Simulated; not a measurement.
# How long does CCSD(T) take for CH5NZn?

CH5NZn has 8 atoms, and is taken here as neutral and with spin multiplicity 1. A run at the CCSD(T)/def2-TZVP level (140 basis functions) took 14 s, on 2 threads of an Intel Xeon 6975P-C (Granite Rapids). Every run below took under a minute.

Neighbour distances include: Zn–C 2.19 Å, C–N 1.30 Å, Zn–H 1.50 to 1.54 Å, N–H 1.01 to 1.02 Å. Single points, run with an electronic-structure code. Each run used 2 threads of an Intel Xeon 6975P-C (Granite Rapids).
- r²SCAN-D4 (def2-SVP, 84 functions; no search from other starts): 0.85 s; energy −1874.75827 hartree, HOMO–LUMO gap 3.27 eV
- HF (STO-3G, 33 functions): 0.62 s; energy −1851.12102 hartree

No ratio is drawn from the two times, since the runs differ in settings.

Another geometry was used too. Neighbour distances include: Zn–C 2.06 Å, C–N 1.30 Å, Zn–H 1.57 to 1.62 Å, N–H 1.02 Å. Single point, computed with an electronic-structure code. Settings: def2-TZVP (140 functions). CCSD(T) (7 frozen orbitals) took 14 s on 2 threads of an Intel Xeon 6975P-C (Granite Rapids). Result: energy −1873.99381 hartree, correlation energy −1.02774 hartree.

The CCSD(T)/def2-TZVP run was launched with `dft run input.yaml --threads 2 --pin off --max-ram 5220MiB --events-out events.jsonl --progress --plain --runs-dir runs`.

Each time is the wall time of a single run on a host shared with other jobs, which makes it rough. The program was a development build of December 2026, and later builds may differ in speed. Unless noted, its times include a search for a lower state from other starts. Results belong to these settings; their convergence is not shown here.
